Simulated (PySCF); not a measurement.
# C3H8BOP at 5 levels of theory: results, times and hardware

C3H8BOP (SMILES C=C(BP)OC) has 14 atoms, and is taken here as neutral and with spin multiplicity 1. An NMR calculation at the B3LYP/pcSseg-1 level (149 basis functions) took 8.9 s in PySCF, on 1 thread of an Intel Xeon 6975P-C (Granite Rapids). Every run below took under a minute.

Neighbour distances include: B–P 1.88 Å, C–O 1.36 to 1.40 Å, C–C 1.35 Å, B–C 1.55 Å. NMR calculations, run with PySCF 2.14.0 (with in-house routines). Settings: pcSseg-1 (149 functions); density fitting. Each one ran with 1 thread of an Intel Xeon 6975P-C (Granite Rapids).

| Method | Mean C shielding (ppm) | Mean H shielding (ppm) | HOMO–LUMO gap (eV) | Wall time |
| --- | --- | --- | --- | --- |
| BP86 | 64.9 | 26.90 | 3.17 | 15 s |
| PBE | 65.4 | 26.82 | 3.14 | 14 s |
| B3LYP | 62.9 | 27.11 | 4.71 | 8.9 s |
| PBE0 | 68.8 | 26.91 | 5.08 | 8.9 s |
| WP04 | 56.4 | 27.56 | 4.29 | 9.0 s |

At the same numerical settings on the same kind of machine, PBE0 took about 0.63 times as long as PBE. A ratio under one can come from fewer iterations or a quieter host.

Times are wall-clock times, each measured once on a host shared with other jobs, which makes it rough. Results belong to these settings; their convergence is not shown here.
